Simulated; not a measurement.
# How long does PBE0 take for Si3Te6?

Si3Te6 has 9 atoms, and is taken here as neutral and with spin multiplicity 1. A run at the PBE0-D4/def2-TZVP level (411 basis functions) took 50 s, on 4 threads of an Arm Neoverse V2, building on an earlier run. Every run below took under a minute.

Neighbour distances: Si–Te 2.33 to 2.73 Å. Single points, run with an electronic-structure code. Settings: def2-TZVP (411 functions); no search from other starts; core potential; started from an earlier run. Each run used 4 threads of an Arm Neoverse V2.

| Method | Energy (hartree) | HOMO–LUMO gap (eV) | Dipole (D) | Wall time | Notes |
| --- | --- | --- | --- | --- | --- |
| PBE-D4 | −2476.49004 | 0.90 | 3.18 | 16 s | also forces |
| r²SCAN-D4 | −2477.47282 | 1.12 | – | 31 s |  |
| PBE0-D4 | −2476.65113 | 2.27 | – | 50 s |  |

No ratio to PBE-D4 is drawn for r²SCAN-D4 or PBE0-D4, since the runs differ in settings.

The PBE0-D4 run was launched with `dft run in.yaml --threads 4 --pin off --events-out ev --progress --plain --max-ram 6963MiB`.

Times are wall-clock times, each measured once on a shared host, where other jobs can slow it. The program was a development build of December 2026, and later builds may differ in speed. The results hold for the settings shown, and need not be converged.
